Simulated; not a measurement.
C3H11GaOSi at 3 levels of theory: results, times and hardware

C3H11GaOSi (SMILES CC[CH2][GaH][O][SiH3]) has 17 atoms, and is taken here as neutral and with spin multiplicity 1. A run at the CCSD(T)/def2-SVP level (161 basis functions) finished in 55 s, on 4 threads of an Arm Neoverse V1. Every run below took under a minute.

Neighbour distances include: Ga–O 1.80 Å, Ga–C 1.97 Å, Si–O 1.65 Å, C–C 1.52 to 1.53 Å. Single points, computed with an electronic-structure code. Hardware for each run: 4 threads of an Arm Neoverse V1.

Method   Basis                       Energy (hartree)  Correlation energy (hartree)  Wall time  Notes
MP2      def2-TZVPP (368 functions)  −2408.33864       −1.12658                      13 s       18 frozen orbitals
CCSD(T)  def2-SVP (161 functions)    −2407.66069       −1.02655                      55 s       18 frozen orbitals

No cost ratio is given, since the runs differ in settings.

Another geometry was used too. Neighbour distances include: Ga–O 1.76 Å, Ga–C 2.05 Å, Si–O 1.63 Å, C–C 1.52 to 1.53 Å. Single point, computed with an electronic-structure code. Settings: def2-SVP (161 functions); no search from other starts. r²SCAN-D4 took 2.7 s on 4 threads of an Arm Neoverse V1. Result: energy −2409.92886 hartree.

The CCSD(T)/def2-SVP run was launched with:
    dft run input.yaml --threads 4 --pin off --max-ram 7830MiB --events-out events.jsonl --progress --plain --runs-dir runs

Each time is the wall time of a single run on a shared host, where other jobs can slow it. The times of the program are those of a development build of December 2026. Unless noted, its times include a search for a lower state from other starts. Results belong to these settings; their convergence is not shown here.
